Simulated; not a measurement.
# C4H7BF2O at 3 levels of theory: results, times and hardware

C4H7BF2O (SMILES OC1CC(B(F)F)C1) has 15 atoms, and is taken here as neutral and with spin multiplicity 1. A run at the CCSD(T)/def2-SVP level (147 basis functions) finished in 73 s, on 4 threads of an Arm Neoverse N1.

Neighbour distances include: C–O 1.39 Å, B–F 1.32 to 1.33 Å, C–C 1.54 to 1.56 Å, B–C 1.56 Å. Single points, computed with an electronic-structure code. Hardware for each run: 4 threads of an Arm Neoverse N1.

| Method | Basis | Energy (hartree) | Correlation energy (hartree) | Wall time | Notes |
| --- | --- | --- | --- | --- | --- |
| MP2 | def2-TZVPP (346 functions) | −455.76378 | −1.49745 | 15 s | 8 frozen orbitals |
| CCSD(T) | def2-SVP (147 functions) | −454.99389 | −1.26826 | 73 s | 8 frozen orbitals |

No ratio is drawn from the two times, since the runs differ in settings.

Another geometry was used too. Neighbour distances include: C–O 1.39 Å, B–F 1.32 Å, C–C 1.54 to 1.56 Å, B–C 1.57 Å. Single point, run with an electronic-structure code. Settings: def2-SVP (147 functions); no search from other starts. r²SCAN-D4 took 3.6 s on 4 threads of an Arm Neoverse N1. Result: energy −455.91962 hartree.

The CCSD(T)/def2-SVP run was launched with `dft run input.yaml --threads 4 --pin off --max-ram 7830MiB --events-out events.jsonl --progress --plain --runs-dir runs`.

Times are wall-clock times, each measured once on a shared host, where other jobs can slow it. The times of the program are those of a development build of December 2026. Unless noted, its times include a search for a lower state from other starts. Results belong to these settings; their convergence is not shown here.
